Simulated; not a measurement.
# C3H12GeN2: results and run times by method

C3H12GeN2 (SMILES CC(C)[NH][GeH2][NH2]) has 18 atoms, and is taken here as neutral and with spin multiplicity 1. A run at the CCSD(T)/def2-SVP level (162 basis functions) finished in 56 s, on 4 threads of an Arm Neoverse V1. Every run below took under a minute.

Neighbour distances include: Ge–N 1.82 to 1.85 Å, C–N 1.46 Å, C–C 1.53 Å, Ge–H 1.54 Å. Single points, computed with an electronic-structure code. Hardware for each run: 4 threads of an Arm Neoverse V1.
- MP2 (def2-TZVPP, 371 functions; 14 frozen orbitals): 11 s; energy −2306.19244 hartree, correlation energy −1.22462 hartree
- CCSD(T) (def2-SVP, 162 functions; 14 frozen orbitals): 56 s; energy −2305.55214 hartree, correlation energy −1.11083 hartree

No cost ratio is given, since the runs differ in settings.

Another geometry was used too. Neighbour distances include: Ge–N 1.81 to 1.83 Å, C–N 1.45 Å, C–C 1.52 to 1.53 Å, Ge–H 1.50 to 1.51 Å. Single point, run with an electronic-structure code. Settings: def2-SVP (162 functions); no search from other starts. r²SCAN-D4 took 2.6 s on 4 threads of an Arm Neoverse V1. Result: energy −2307.48770 hartree.

The CCSD(T)/def2-SVP run was launched with `dft run input.yaml --threads 4 --pin off --max-ram 7830MiB --events-out events.jsonl --progress --plain --runs-dir runs`.

Each time is the wall time of a single run on a shared host, where other jobs can slow it. The times of the program are those of a development build of December 2026. Unless noted, its times include a search for a lower state from other starts. The results hold for the settings shown, and need not be converged.
